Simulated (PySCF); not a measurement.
# The cost of calculations on C4H7O

C4H7O (SMILES C=CC(C)=[OH+]) has 12 atoms, and is taken here with a charge of +1 and with spin multiplicity 1. An NMR calculation at the PBE0/pcSseg-1 level (120 basis functions) needed 6.4 s in PySCF, on 1 thread of an Intel Xeon Platinum 8559C (Emerald Rapids). Every run below took under ten seconds.

Neighbour distances: C–O 1.28 Å, C–C 1.35 to 1.47 Å, O–H 0.97 Å, C–H 1.09 to 1.10 Å. NMR calculation, run with PySCF 2.14.0 (with in-house routines). Settings: pcSseg-1 (120 functions); density fitting. PBE0 took 6.4 s on 1 thread of an Intel Xeon Platinum 8559C (Emerald Rapids). Result: mean C shielding 41.8 ppm, mean H shielding 25.03 ppm, HOMO–LUMO gap 5.69 eV.

The geometry is the same as above. Single point, run with PySCF 2.14.0 (with in-house routines). Settings: def2-TZVP (197 functions); density fitting. ωB97X-D3(BJ) took 7.1 s on 1 thread of an Intel Xeon Platinum 8559C (Emerald Rapids). Result: energy −231.74783 hartree, HOMO–LUMO gap 10.21 eV.

Times are wall-clock times, each measured once on a host shared with other jobs, which makes it rough. The results hold for the settings shown, and need not be converged.
